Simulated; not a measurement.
# CBCl2: results and run times by method

CBCl2 has 4 atoms, and is taken here with a charge of +1 and with spin multiplicity 3, which need not be its ground state. A run at the CCSD(T)/def2-TZVPP level (146 basis functions) needed 16 s, on 1 thread of an Intel Xeon 6975P-C (Granite Rapids). Every run below took under a minute.

Neighbour distances: C–Cl 1.58 Å, B–Cl 1.64 Å, B–C 1.40 Å. Single points, computed with an electronic-structure code. Settings: unrestricted. Each one ran with 1 thread of an Intel Xeon 6975P-C (Granite Rapids).

| Method | Basis | Energy (hartree) | Correlation energy (hartree) | Wall time | Notes |
| --- | --- | --- | --- | --- | --- |
| PBE0 | def2-TZVPD (166 functions) | −982.63409 | – | 5.4 s | also forces |
| CCSD(T) | def2-TZVPP (146 functions) | −981.87805 | −0.62549 | 16 s | 12 frozen orbitals |

No cost ratio is given, since the runs differ in settings.

The CCSD(T)/def2-TZVPP run was launched with `dft run input.yaml --threads 1 --pin off --max-ram 2610MiB --events-out events.jsonl --progress --plain --runs-dir runs`.

Each time is the wall time of a single run on a host shared with other jobs, which makes it rough. The times of the program are those of a development build of December 2026. Unless noted, its times include a search for a lower state from other starts. Results belong to these settings; their convergence is not shown here.
